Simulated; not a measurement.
# The cost of calculations on C24H10S10

C24H10S10 has 44 atoms, and is taken here with a charge of +1 and with spin multiplicity 2. A run at the PBE0-D4/def2-SVP level (566 basis functions) needed 15 s, on one NVIDIA H100 GPU and 2 threads of an AMD EPYC 7R13 (Zen 3). Every run below took under a minute.

Neighbour distances: C–S 1.74 to 1.77 Å, C–C 1.39 to 1.44 Å, S–H 1.37 Å, C–H 1.10 Å. Single points, run with an electronic-structure code. Settings: def2-SVP (566 functions); unrestricted; no search from other starts; density fitting. Hardware for each run: one NVIDIA H100 GPU and 2 threads of an AMD EPYC 7R13 (Zen 3).

| Method | Energy (hartree) | Wall time | Notes |
| --- | --- | --- | --- |
| PBE-D4 | −4897.66035 | 17 s | started from an earlier run |
| PBE0-D4 | −4897.99114 | 15 s |  |

No ratio is drawn from the two times, since the runs differ in settings.

The PBE0-D4 run was launched with `dft run in.yaml --threads 2 --pin off --events-out ev --progress --plain --max-ram 32768MiB --backend cuda --devices 0, --max-vram 18GiB`.

Times are wall-clock times, each measured once on a shared host, where other jobs can slow it. Other jobs may have used the GPU too. The program was a development build of December 2026, and later builds may differ in speed. Results belong to these settings; their convergence is not shown here.
